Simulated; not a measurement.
# The cost of calculations on Sb2Te2Se

The system is a crystal of composition Sb2Te2Se. A relaxation of cell and atoms at the r²SCAN level (5 atoms, 12×12×12 k mesh) finished in 9.9 min, on 1 thread of an Arm Neoverse V2.

Starting cell: 5 atoms, space group R-3m, edges of 10.648 Å, angles of 22.8°, 31.93 Å³ per atom. Relaxations of cell and atoms, run with an electronic-structure code. Settings: a 12×12×12 k mesh; no spin polarisation. Each run used 1 thread of an Arm Neoverse V2.

| Method | Basis | Relaxed volume (Å³/atom) | Gap (eV) | Wall time |
| --- | --- | --- | --- | --- |
| PBE | PAW, 420 eV | 32.51 | 0.16 | 7.9 min |
| r²SCAN | PAW, 500 eV | 32.15 | 0.34 | 9.9 min |

No ratio is drawn from the two times, since the runs differ in settings.

The r²SCAN run was launched with `dft run input.yaml --threads 1 --pin off --max-ram 2560MiB --backend cpu --events-out ev --progress --plain --runs-dir out`.

Times are wall-clock times, each measured once on a host shared with other jobs, which makes it rough. The program was a development build of December 2026, and later builds may differ in speed. Gaps are read on the k mesh, which can miss the band edges. Results belong to these settings; their convergence is not shown here.
